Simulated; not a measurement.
# CH2BClFNa at 4 levels of theory: results, times and hardware

CH2BClFNa has 7 atoms, and is taken here as neutral and with spin multiplicity 1. A run at the MP2/def2-TZVPP level (195 basis functions) needed 15 s, on 1 thread of an AMD EPYC (Zen 3).

Neighbour distances include: Na–Cl 2.70 Å, B–Cl 1.89 Å, Na–C 2.41 Å, Na–B 2.65 Å. Single points, computed with an electronic-structure code. Hardware for each run: 1 thread of an AMD EPYC (Zen 3).
- PBE0 (def2-TZVPD, 213 functions; also forces): 37 s; energy −786.26561 hartree, HOMO–LUMO gap 4.09 eV, dipole 7.36 D
- MP2 (def2-TZVPP, 195 functions; 9 frozen orbitals): 15 s; energy −785.58997 hartree, correlation energy −0.88680 hartree
- CCSD(T) (def2-SVP, 85 functions; 9 frozen orbitals): 18 s; energy −784.88897 hartree, correlation energy −0.59565 hartree

No ratio to PBE0/def2-TZVPD is drawn for MP2/def2-TZVPP or CCSD(T)/def2-SVP, since the runs differ in settings.

Another geometry was used too. Neighbour distances include: Na–Cl 2.50 Å, B–Cl 1.82 Å, Na–C 2.45 Å, Na–B 2.43 Å. Single point, computed with an electronic-structure code. Settings: def2-SVP (85 functions); no search from other starts. r²SCAN-D4 took 6.3 s on 1 thread of an AMD EPYC (Zen 3). Result: energy −786.14288 hartree.

The MP2/def2-TZVPP run was launched with `dft run input.yaml --threads 1 --pin off --max-ram 2610MiB --events-out events.jsonl --progress --plain --runs-dir runs`.

Times are wall-clock times, each measured once on a host shared with other jobs, which makes it rough. The program was a development build of December 2026, and later builds may differ in speed. Unless noted, its times include a search for a lower state from other starts. The results hold for the settings shown, and need not be converged.
